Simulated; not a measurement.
# What BLYP and CCSD(T) cost for CH5BGeO

CH5BGeO (SMILES C[B]1[O][GeH2]1) has 9 atoms, and is taken here as neutral and with spin multiplicity 1. A run at the CCSD(T)/def2-TZVPP level (211 basis functions) needed 2.5 min, on 2 threads of an Arm Neoverse V2.

Neighbour distances include: Ge–O 1.99 Å, B–Ge 2.03 Å, B–O 1.30 Å, B–C 1.55 Å. Single points, computed with an electronic-structure code. Hardware for each run: 2 threads of an Arm Neoverse V2.

| Method | Basis | Energy (hartree) | Correlation energy (hartree) | HOMO–LUMO gap (eV) | Dipole (D) | Wall time | Notes |
| --- | --- | --- | --- | --- | --- | --- | --- |
| BLYP-D4 | def2-TZVPP (211 functions) | −2218.29901 | – | 3.82 | – | 2.9 s |  |
| revPBE-D4 | def2-TZVPP (211 functions) | −2218.09161 | – | 3.88 | – | 2.7 s |  |
| B97M-V | def2-TZVPP (211 functions) | −2217.88112 | – | 4.23 | – | 12 s |  |
| r²SCAN-D4 | def2-TZVPP (211 functions) | −2218.19055 | – | 4.24 | 1.82 | 6.0 s | also forces |
| HSE06-D4 | def2-TZVPP (211 functions) | −2217.84238 | – | 4.92 | – | 4.1 s |  |
| PBE0-D4 | def2-TZVPP (211 functions) | −2217.84986 | – | 5.69 | – | 3.8 s |  |
| r²SCANh-D4 | def2-TZVPP (211 functions) | −2218.17425 | – | 4.92 | – | 6.5 s |  |
| PBE-QIDH | def2-TZVPP (211 functions) | −2217.49483 | – | – | – | 7.0 s | 12 frozen orbitals |
| MP2 | def2-QZVPP (410 functions) | −2216.88259 | −1.06667 | – | – | 27 s | 12 frozen orbitals |
| RPA@PBE | def2-TZVPP (211 functions) | −2216.93919 | −1.23299 | – | – | 7.0 s | 12 frozen orbitals |
| CCSD(T) | def2-TZVPP (211 functions) | −2216.59004 | −0.82276 | – | – | 2.5 min | 12 frozen orbitals |

On like hardware and at like settings, PBE-QIDH/def2-TZVPP took about 2.4 times as long as BLYP-D4/def2-TZVPP, RPA@PBE/def2-TZVPP about 2.4 times and CCSD(T)/def2-TZVPP about 51 times. No ratio to BLYP-D4/def2-TZVPP is drawn for r²SCAN-D4/def2-TZVPP or MP2/def2-QZVPP, since the runs differ in settings.

The CCSD(T)/def2-TZVPP run was launched with `dft run in.yaml --threads 2 --pin off --events-out ev --progress --plain --max-ram 4352MiB`.

Each time is the wall time of a single run on a shared host, where other jobs can slow it. The times of the program are those of a development build of December 2026. Unless noted, its times include a search for a lower state from other starts. Results belong to these settings; their convergence is not shown here.
